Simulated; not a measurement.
# The cost of calculations on CH5LiO2Si

CH5LiO2Si has 10 atoms, and is taken here as neutral and with spin multiplicity 1. A run at the r²SCAN-D4/def2-SVP level (94 basis functions) finished in 6.0 s, on 2 threads of an AMD EPYC (Zen 3). Every run below took under ten seconds.

Neighbour distances include: Si–O 1.78 Å, Si–C 1.94 Å, Li–Si 2.59 Å, Li–O 1.77 Å. Single points, computed with an electronic-structure code. Each one ran with 2 threads of an AMD EPYC (Zen 3).

| Method | Basis | Energy (hartree) | Wall time | Notes |
| --- | --- | --- | --- | --- |
| r²SCAN-D4 | def2-SVP (94 functions) | −488.30825 | 6.0 s | no search from other starts |
| HF | STO-3G (34 functions) | −481.05848 | 1.0 s |  |

No cost ratio is given, since the runs differ in settings.

The r²SCAN-D4/def2-SVP run was launched with `dft run input.yaml --threads 2 --pin off --max-ram 4350MiB --events-out events.jsonl --progress --plain --runs-dir runs`.

Times are wall-clock times, each measured once on a host shared with other jobs, which makes it rough. The program was a development build of December 2026, and later builds may differ in speed. Unless noted, its times include a search for a lower state from other starts. The results hold for the settings shown, and need not be converged.
